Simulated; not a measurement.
# Timings for C5H3BF4: HF and r²SCAN

C5H3BF4 (SMILES FC1=C(C(F)(F)F)C=CB1) has 13 atoms, and is taken here as neutral and with spin multiplicity 1. A run at the r²SCAN-D4/def2-SVP level (155 basis functions) took 4.8 s, on 2 threads of an Arm Neoverse V1. Every run below took under ten seconds.

Neighbour distances include: C–F 1.33 to 1.35 Å, C–C 1.34 to 1.50 Å, B–C 1.56 to 1.60 Å, C–H 1.08 Å. Single points, run with an electronic-structure code. Each run used 2 threads of an Arm Neoverse V1.
- r²SCAN-D4 (def2-SVP, 155 functions; no search from other starts): 4.8 s; energy −615.73393 hartree, HOMO–LUMO gap 1.68 eV
- HF (STO-3G, 53 functions): 0.42 s; energy −605.23733 hartree

No ratio is drawn from the two times, since the runs differ in settings.

The r²SCAN-D4/def2-SVP run was launched with `dft run input.yaml --threads 2 --pin off --max-ram 5220MiB --events-out events.jsonl --progress --plain --runs-dir runs`.

Times are wall-clock times, each measured once on a host shared with other jobs, which makes it rough. The times of the program are those of a development build of December 2026. Unless noted, its times include a search for a lower state from other starts. The results hold for the settings shown, and need not be converged.
